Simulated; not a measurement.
# What HF and r²SCAN cost for C4H5N3S

C4H5N3S (SMILES C1CC1c1nnsn1) has 13 atoms, and is taken here as neutral and with spin multiplicity 1. A run at the r²SCAN-D4/def2-SVP level (141 basis functions) took 1.8 s, on 4 threads of an Arm Neoverse V2.

Neighbour distances include: N–S 1.61 to 1.65 Å, N–N 1.26 Å, C–N 1.32 to 1.35 Å, C–C 1.46 to 1.51 Å. Single points, run with an electronic-structure code. Each one ran with 4 threads of an Arm Neoverse V2.

| Method | Basis | Energy (hartree) | Wall time | Notes |
| --- | --- | --- | --- | --- |
| r²SCAN-D4 | def2-SVP (141 functions) | −717.24651 | 1.8 s | no search from other starts |
| HF | STO-3G (49 functions) | −706.85078 | 0.18 s |  |

No ratio is drawn from the two times, since the runs differ in settings.

The r²SCAN-D4/def2-SVP run was launched with `dft run input.yaml --threads 4 --pin off --max-ram 7830MiB --events-out events.jsonl --progress --plain --runs-dir runs`.

Times are wall-clock times, each measured once on a shared host, where other jobs can slow it. The program was a development build of December 2026, and later builds may differ in speed. Unless noted, its times include a search for a lower state from other starts. Results belong to these settings; their convergence is not shown here.
